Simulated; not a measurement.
# What revPBE and PBE0 cost for BH4

BH4 has 5 atoms, and is taken here as neutral and with spin multiplicity 2. A geometry optimisation at the PBE0-D4/def2-SVP level (34 basis functions) took 3.6 s, on 1 thread of an Arm Neoverse V1. Every run below took under ten seconds.

Neighbour distances at the start: B–H 1.21 Å, H–H 0.72 Å. No bond of normal length joins BH2 and H2, which come within 2.40 Å. Geometry optimisation, computed with an electronic-structure code. Settings: def2-SVP (34 functions); unrestricted. PBE0-D4 took 3.6 s on 1 thread of an Arm Neoverse V1. Result: energy −27.03007 hartree, dipole 0.62 D.

Neighbour distances at the start: B–H 1.21 Å, H–H 0.72 Å. No bond of normal length joins BH2 and H2, which come within 2.40 Å. Geometry optimisation, run with an electronic-structure code. Settings: def2-SVP (34 functions); unrestricted. revPBE took 4.9 s on 1 thread of an AMD EPYC 7R43 (Zen 3). Result: energy −27.07175 hartree, dipole 0.61 D.

The PBE0-D4 run was launched with `dft run input.yaml --threads 1 --pin off --max-ram 2048MiB --backend cpu --events-out ev --progress --plain --runs-dir out`.

Each time is the wall time of a single run on a shared host, where other jobs can slow it. The program was a development build of December 2026, and later builds may differ in speed. Unless noted, its times include a search for a lower state from other starts. The results hold for the settings shown, and need not be converged.
